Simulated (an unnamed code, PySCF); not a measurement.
WClF5 at 14 levels of theory: results, times and hardware

WClF5 (SMILES [F][W]([F])([F])([F])([F])[Cl]) has 7 atoms, and is taken here as neutral and with spin multiplicity 1. A run at the CCSD(T)/def2-TZVPP level (253 basis functions) took 3.6 min in the unnamed code, on 4 threads of an AMD EPYC 9R45 (Zen 5).

Neighbour distances: W–Cl 2.26 Å, W–F 1.84 Å. Single points, computed with the unnamed code. Settings: core potential. Each one ran with 4 threads of an AMD EPYC 9R45 (Zen 5).

Method     Basis                       Energy (hartree)  Correlation energy (hartree)  HOMO–LUMO gap (eV)  Dipole (D)  Wall time  Notes
BLYP-D4    def2-TZVPP (253 functions)  −1027.04224       –                             3.76                –           1.1 s
revPBE-D4  def2-TZVPP (253 functions)  −1026.89465       –                             3.84                –           1.1 s
B97M-V     def2-TZVPP (253 functions)  −1026.76544       –                             4.27                –           3.7 s
r²SCAN-D4  def2-TZVPP (253 functions)  −1026.88251       –                             4.16                0.76        2.4 s      also forces
HSE06-D4   def2-TZVPP (253 functions)  −1026.38417       –                             5.10                –           1.9 s
PBE0-D4    def2-TZVPP (253 functions)  −1026.41236       –                             5.88                –           1.7 s
ωB97X-V    def2-TZVPP (253 functions)  −1026.76700       –                             10.39               –           4.1 s
PBE-QIDH   def2-TZVPP (253 functions)  −1026.15850       –                             –                   –           3.0 s      10 frozen orbitals
MP2        def2-QZVPP (436 functions)  −1025.73992       −2.14674                      –                   –           8.5 s      10 frozen orbitals
RPA@PBE    def2-TZVPP (253 functions)  −1026.27107       −2.86544                      –                   –           3.6 s      10 frozen orbitals
CCSD(T)    def2-TZVPP (253 functions)  −1025.55189       −1.99668                      –                   –           3.6 min    10 frozen orbitals

With matching settings and hardware, PBE-QIDH/def2-TZVPP took about 2.6 times as long as BLYP-D4/def2-TZVPP, RPA@PBE/def2-TZVPP about 3.1 times and CCSD(T)/def2-TZVPP about 190 times. No ratio to BLYP-D4/def2-TZVPP is drawn for r²SCAN-D4/def2-TZVPP or MP2/def2-QZVPP, since the runs differ in settings.

Neighbour distances: W–Cl 2.26 Å, W–F 1.84 Å. Single points, computed with PySCF 2.14.0. Settings: density fitting; core potential. Each run used 2 threads of an Intel Xeon 6975P-C (Granite Rapids).

Method     Basis                       Energy (hartree)  Correlation energy (hartree)  HOMO–LUMO gap (eV)  Dipole (D)  Notes
PBE-D4     def2-TZVPP (253 functions)  −1026.46709       –                             3.82                0.73
r²SCAN-D4  def2-TZVPP (253 functions)  −1026.88260       –                             4.16                0.75
ωB97M-V    def2-TZVPP (253 functions)  −1026.81223       –                             10.24               0.78
B2PLYP     def2-TZVPP (253 functions)  −1026.54331       –                             –                   –           10 frozen orbitals
MP2        def2-TZVPP (253 functions)  −1025.50324       −1.94811                      –                   –           10 frozen orbitals
CCSD(T)    def2-SVP (120 functions)    −1024.18171       −1.47205                      –                   –           10 frozen orbitals

The CCSD(T)/def2-TZVPP run was launched with:
    dft run in.yaml --threads 4 --pin off --events-out ev --progress --plain --max-ram 11315MiB

Times are wall-clock times, each measured once on a host shared with other jobs, which makes it rough. The unnamed code was a development build of December 2026, and later builds may differ in speed. Unless noted, its times include a search for a lower state from other starts. Results belong to these settings; their convergence is not shown here.
